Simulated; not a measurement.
# How long does MP2 take for CH5ClNSi?

CH5ClNSi has 9 atoms, and is taken here as neutral and with spin multiplicity 2. A run at the MP2/def2-SVP level (89 basis functions) took 1.4 s, on 1 thread of an Arm Neoverse V2. Every run below took under ten seconds.

Neighbour distances include: Si–Cl 2.11 Å, Si–N 1.72 Å, Si–C 1.85 Å, Si–H 1.49 Å. Single points, run with an electronic-structure code. Settings: def2-SVP (89 functions); unrestricted. Each run used 1 thread of an Arm Neoverse V2.

| Method | Energy (hartree) | Correlation energy (hartree) | Wall time | Notes |
| --- | --- | --- | --- | --- |
| PBE | −844.80629 | – | 3.6 s |  |
| HF | −843.40458 | – | 1.2 s |  |
| B3LYP | −845.30967 | – | 4.2 s |  |
| MP2 | −843.91527 | −0.51069 | 1.4 s | 12 frozen orbitals |

No ratio to PBE is drawn for B3LYP or MP2, because of different settings or searches for a lower state.

The MP2 run was launched with `dft run job.yaml --threads 1 --pin off --max-ram 3480MiB --events-out events.jsonl --progress --plain --runs-dir runs`.

Times are wall-clock times, each measured once on a host shared with other jobs, which makes it rough. The times of the program are those of a development build of December 2026. Unless noted, its times include a search for a lower state from other starts. Results belong to these settings; their convergence is not shown here.
